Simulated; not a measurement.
# How long does PBE0 take for Si4F8?

Si4F8 has 12 atoms, and is taken here with a charge of +1 and with spin multiplicity 2. A run at the PBE0-D4/def2-TZVP level (396 basis functions) needed 30 s, on 4 threads of an Arm Neoverse V1. Every run below took under a minute.

Neighbour distances: Si–Si 2.40 Å, Si–F 1.63 Å. Single points, run with an electronic-structure code. Settings: def2-TZVP (396 functions); unrestricted; no search from other starts. Hardware for each run: 4 threads of an Arm Neoverse V1.

| Method | Energy (hartree) | Wall time | Notes |
| --- | --- | --- | --- |
| PBE-D4 | −1955.98094 | 13 s | started from an earlier run |
| revPBE-D4 | −1956.80883 | 14 s | started from an earlier run |
| PBE0-D4 | −1956.05033 | 30 s |  |

No ratio to PBE-D4 is drawn for PBE0-D4, since the runs differ in settings.

The PBE0-D4 run was launched with `dft run in.yaml --threads 4 --pin off --events-out ev --progress --plain --max-ram 6963MiB`.

Each time is the wall time of a single run on a host shared with other jobs, which makes it rough. The program was a development build of December 2026, and later builds may differ in speed. The results hold for the settings shown, and need not be converged.
